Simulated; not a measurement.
# MgSiH4O2 at 2 levels of theory: results, times and hardware

MgSiH4O2 has 8 atoms, and is taken here with a charge of −1 and with spin multiplicity 2. A run at the PBE0/def2-TZVPD level (194 basis functions) took 2.6 s, on 2 threads of an Intel Xeon 6975P-C (Granite Rapids). Every run below took under a minute.

Neighbour distances: Si–O 1.61 Å, Mg–O 1.76 to 1.79 Å, Si–H 1.49 Å, O–H 0.95 Å. Single point, computed with an electronic-structure code. Settings: 6-31G* (72 functions); unrestricted. CCSD(T) (8 frozen orbitals) took 27 s on 4 threads of an Arm Neoverse V1. Result: energy −641.16892 hartree, correlation energy −0.52209 hartree.

Another geometry was used too. Neighbour distances: Si–O 1.64 Å, Mg–O 1.76 to 1.80 Å, Si–H 1.50 Å, O–H 0.95 Å. Single point, run with an electronic-structure code. Settings: def2-TZVPD (194 functions); unrestricted; no search from other starts. PBE0 took 2.6 s on 2 threads of an Intel Xeon 6975P-C (Granite Rapids). Result: energy −642.24308 hartree.

The PBE0/def2-TZVPD run was launched with `dft run input.yaml --threads 2 --pin off --max-ram 5220MiB --events-out events.jsonl --progress --plain --runs-dir runs`.

Times are wall-clock times, each measured once on a shared host, where other jobs can slow it. The program was a development build of December 2026, and later builds may differ in speed. Unless noted, its times include a search for a lower state from other starts. Results belong to these settings; their convergence is not shown here.
